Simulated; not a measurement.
# How long does CCSD(T) take for GeH2O3?

GeH2O3 has 6 atoms, and is taken here as neutral and with spin multiplicity 1. A run at the CCSD(T)/def2-TZVPP level (169 basis functions) finished in 36 s, on 4 threads of an Arm Neoverse V2, building on an earlier run.

Neighbour distances: Ge–O 1.65 to 1.83 Å, O–O 1.46 Å, Ge–H 1.55 Å, O–H 0.98 Å. Single points, computed with an electronic-structure code. Settings: no search from other starts; started from an earlier run. Hardware for each run: 4 threads of an Arm Neoverse V2.
- PBE-D4 (def2-TZVP, 153 functions; also forces): 1.1 s; energy −2303.33961 hartree, HOMO–LUMO gap 3.82 eV, dipole 4.10 D
- revPBE-D4 (def2-TZVP, 153 functions): 0.90 s; energy −2303.66105 hartree, HOMO–LUMO gap 3.85 eV
- B97M-V (def2-TZVP, 153 functions): 3.1 s; energy −2303.40833 hartree, HOMO–LUMO gap 4.35 eV
- r²SCAN-D4 (def2-TZVP, 153 functions): 1.8 s; energy −2303.75224 hartree, HOMO–LUMO gap 4.28 eV
- PBE0-D4 (def2-TZVP, 153 functions): 1.2 s; energy −2303.36353 hartree, HOMO–LUMO gap 6.19 eV
- CCSD(T) (def2-TZVPP, 169 functions; 12 frozen orbitals): 36 s; energy −2302.09202 hartree, correlation energy −1.01621 hartree

No ratio to PBE-D4/def2-TZVP is drawn for the higher levels, since the runs differ in settings.

The CCSD(T)/def2-TZVPP run was launched with `dft run in.yaml --threads 4 --pin off --events-out ev --progress --plain --max-ram 3916MiB`.

Each time is the wall time of a single run on a host shared with other jobs, which makes it rough. The program was a development build of December 2026, and later builds may differ in speed. Results belong to these settings; their convergence is not shown here.
